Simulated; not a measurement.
# How long does r²SCAN take for C2HOSn?

C2HOSn has 5 atoms, and is taken here with a charge of +1 and with spin multiplicity 3, which need not be its ground state. A run at the r²SCAN-D4/def2-SVP level (73 basis functions) finished in 13 s, on 1 thread of an Intel Xeon at 2.5 GHz (Skylake/Cascade Lake).

Neighbour distances: Sn–C 2.36 Å, C–O 1.15 Å, C–C 1.31 Å. No bond of normal length joins C2OSn and H, which come within 2.29 Å. Single points, run with an electronic-structure code. Settings: unrestricted. Hardware for each run: 1 thread of an Intel Xeon at 2.5 GHz (Skylake/Cascade Lake).

| Method | Basis | Energy (hartree) | Wall time | Notes |
| --- | --- | --- | --- | --- |
| r²SCAN-D4 | def2-SVP (73 functions) | −365.74160 | 13 s | no search from other starts; core potential |
| HF | STO-3G (43 functions) | −6112.09934 | 42 s |  |

No cost ratio is given, since the runs differ in settings. ⟨S²⟩ of the unrestricted determinant reaches 3.22, against 2.00 for a pure spin state.

The r²SCAN-D4/def2-SVP run was launched with `dft run input.yaml --threads 1 --pin off --max-ram 2610MiB --events-out events.jsonl --progress --plain --runs-dir runs`.

Each time is the wall time of a single run on a shared host, where other jobs can slow it. The times of the program are those of a development build of December 2026. Unless noted, its times include a search for a lower state from other starts. The results hold for the settings shown, and need not be converged.
